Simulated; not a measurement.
# How long does r²SCAN take for Ti2H3?

The system is a crystal of composition Ti2H3. A relaxation of cell and atoms at the r²SCAN level (10 atoms, 10×10×10 k mesh) finished in 2.5 min, on 1 thread of an Arm Neoverse V2. Every run below took under five minutes.

Starting cell: 10 atoms, space group P4_2/mcm, edges of 4.343, 4.343 and 4.386 Å, angles of 90°, 8.27 Å³ per atom. Relaxations of cell and atoms, computed with an electronic-structure code. Settings: a 10×10×10 k mesh; no spin polarisation.
- PBE (plane waves to 420 eV with PAW; also fields on a grid): 45 s on 1 thread of an Intel Xeon 6975P-C (Granite Rapids); relaxed volume 8.36 Å³/atom, no gap
- r²SCAN (plane waves to 500 eV with PAW): 2.5 min on 1 thread of an Arm Neoverse V2; relaxed volume 8.25 Å³/atom, no gap

No cost ratio is given, since the runs differ in hardware and settings.

The r²SCAN run was launched with `dft run input.yaml --threads 1 --pin off --max-ram 2560MiB --backend cpu --events-out ev --progress --plain --runs-dir out`.

Times are wall-clock times, each measured once on a shared host, where other jobs can slow it. The program was a development build of December 2026, and later builds may differ in speed. The results hold for the settings shown, and need not be converged.
